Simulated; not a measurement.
# CH7GaO4 at 2 levels of theory: results, times and hardware

CH7GaO4 has 13 atoms, and is taken here as neutral and with spin multiplicity 1. A run at the r²SCAN-D4/def2-SVP level (137 basis functions) took 3.6 s, on 2 threads of an Arm Neoverse V2. Every run below took under ten seconds.

Neighbour distances include: Ga–O 1.87 to 2.25 Å, C–O 1.33 to 1.44 Å, Ga–H 1.53 to 1.54 Å, O–H 0.96 to 0.97 Å. Single points, run with an electronic-structure code. Hardware for each run: 2 threads of an Arm Neoverse V2.
- r²SCAN-D4 (def2-SVP, 137 functions; no search from other starts): 3.6 s; energy −2267.41726 hartree, HOMO–LUMO gap 6.44 eV
- HF (STO-3G, 50 functions): 0.38 s; energy −2237.73997 hartree

No ratio is drawn from the two times, since the runs differ in settings.

The r²SCAN-D4/def2-SVP run was launched with `dft run input.yaml --threads 2 --pin off --max-ram 6090MiB --events-out events.jsonl --progress --plain --runs-dir runs`.

Each time is the wall time of a single run on a host shared with other jobs, which makes it rough. The program was a development build of December 2026, and later builds may differ in speed. Unless noted, its times include a search for a lower state from other starts. The results hold for the settings shown, and need not be converged.
